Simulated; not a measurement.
# What r²SCAN and PBE0 cost for C4H8S2

C4H8S2 (SMILES SC1CCSC1) has 14 atoms, and is taken here as neutral and with spin multiplicity 3, which need not be its ground state. A run at the PBE0/def2-SVPD level (198 basis functions) finished in 12 s, on 4 threads of an Arm Neoverse V1. Every run below took under a minute.

Neighbour distances: C–S 1.84 to 1.85 Å, C–C 1.53 Å, S–H 1.35 Å, C–H 1.10 Å. Single point, run with an electronic-structure code. Settings: def2-SVPD (198 functions); unrestricted. PBE0 took 12 s on 4 threads of an Arm Neoverse V1. Result: energy −952.64738 hartree.

Another geometry was used too. Neighbour distances: C–S 1.83 to 1.84 Å, C–C 1.52 Å, S–H 1.33 Å, C–H 1.09 Å. Single point, computed with an electronic-structure code. Settings: def2-SVP (132 functions); unrestricted; no search from other starts. r²SCAN-D4 took 4.2 s on 4 threads of an Arm Neoverse V1. Result: energy −952.93020 hartree.

The PBE0/def2-SVPD run was launched with `dft run input.yaml --threads 4 --pin off --max-ram 7830MiB --events-out events.jsonl --progress --plain --runs-dir runs`.

Times are wall-clock times, each measured once on a shared host, where other jobs can slow it. The program was a development build of December 2026, and later builds may differ in speed. Unless noted, its times include a search for a lower state from other starts. Results belong to these settings; their convergence is not shown here.
